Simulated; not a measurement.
# Timings for B9: PBE, CCSD(T) and more

B9 has 9 atoms, and is taken here with a charge of −1 and with spin multiplicity 1. A run at the CCSD(T)/def2-SVPD level (180 basis functions) finished in 46 s, on 4 threads of an Arm Neoverse V1, building on an earlier run. Every run below took under a minute.

Neighbour distances: B–B 1.52 to 1.97 Å. Single points, computed with an electronic-structure code. Settings: no search from other starts; started from an earlier run. Each run used 4 threads of an Arm Neoverse V1.

| Method | Basis | Energy (hartree) | Correlation energy (hartree) | HOMO–LUMO gap (eV) | Wall time | Notes |
| --- | --- | --- | --- | --- | --- | --- |
| PBE-D4 | def2-TZVPD (333 functions) | −223.22310 | – | 2.64 | 4.9 s |  |
| r²SCAN-D4 | def2-TZVPD (333 functions) | −223.41685 | – | 2.96 | 9.0 s |  |
| HF | def2-TZVPD (333 functions) | −221.93985 | – | 6.88 | 9.5 s |  |
| PBE0-D4 | def2-TZVPD (333 functions) | −223.24654 | – | 4.05 | 11 s |  |
| PBE-QIDH | def2-TZVPD (333 functions) | −223.18055 | – | – | 18 s | 9 frozen orbitals |
| MP2 | def2-TZVPD (333 functions) | −222.85316 | −0.91331 | – | 13 s | 9 frozen orbitals |
| RPA@PBE | def2-TZVPD (333 functions) | −223.31365 | −1.43492 | – | 14 s | 9 frozen orbitals |
| CCSD(T) | def2-SVPD (180 functions) | −222.56718 | −0.86290 | – | 46 s | 9 frozen orbitals |

No ratio to PBE-D4/def2-TZVPD is drawn for the higher levels, because of different settings or a start from an earlier run.

The CCSD(T)/def2-SVPD run was launched with `dft run in.yaml --threads 4 --pin off --events-out ev --progress --plain --max-ram 4787MiB`.

Each time is the wall time of a single run on a host shared with other jobs, which makes it rough. The program was a development build of December 2026, and later builds may differ in speed. Results belong to these settings; their convergence is not shown here.
